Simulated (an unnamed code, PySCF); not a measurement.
# Timings for C2H9NO2Si2: r²SCAN, CCSD(T) and more

C2H9NO2Si2 (SMILES C=C[SiH2]O[SiH](N)O) has 16 atoms, and is taken here as neutral and with spin multiplicity 1. A run at the CCSD(T)/def2-SVP level (151 basis functions) finished in 30 s in the unnamed code, on 4 threads of an Arm Neoverse V1.

Neighbour distances include: Si–O 1.66 Å, Si–N 1.72 Å, Si–C 1.87 Å, C–C 1.34 Å. Single points, computed with the unnamed code. Each run used 4 threads of an Arm Neoverse V1.

| Method | Basis | Energy (hartree) | Correlation energy (hartree) | Wall time | Notes |
| --- | --- | --- | --- | --- | --- |
| MP2 | def2-TZVPP (365 functions) | −864.59896 | −1.25465 | 10 s | 15 frozen orbitals |
| CCSD(T) | def2-SVP (151 functions) | −863.86620 | −1.09070 | 30 s | 15 frozen orbitals |

No cost ratio is given, since the runs differ in settings.

Another geometry was used too. Neighbour distances include: Si–O 1.61 to 1.62 Å, Si–N 1.73 Å, Si–C 1.89 Å, C–C 1.32 Å. NMR calculation with field gradients, computed with PySCF 2.14.0 (with in-house routines). Settings: pcSseg-1 (178 functions); density fitting; PBE0. Result: mean C shielding 43.3 ppm, mean H shielding 27.39 ppm, HOMO–LUMO gap 7.52 eV.

Neighbour distances include: Si–O 1.61 to 1.62 Å, Si–N 1.73 Å, Si–C 1.89 Å, C–C 1.32 Å. Single point, run with the unnamed code. Settings: def2-SVP (151 functions); no search from other starts. r²SCAN-D4 took 2.1 s on 4 threads of an Arm Neoverse V1. Result: energy −865.34608 hartree.

The CCSD(T)/def2-SVP run was launched with `dft run input.yaml --threads 4 --pin off --max-ram 7830MiB --events-out events.jsonl --progress --plain --runs-dir runs`.

Times are wall-clock times, each measured once on a host shared with other jobs, which makes it rough. The unnamed code was a development build of December 2026, and later builds may differ in speed. Unless noted, its times include a search for a lower state from other starts. The results hold for the settings shown, and need not be converged.
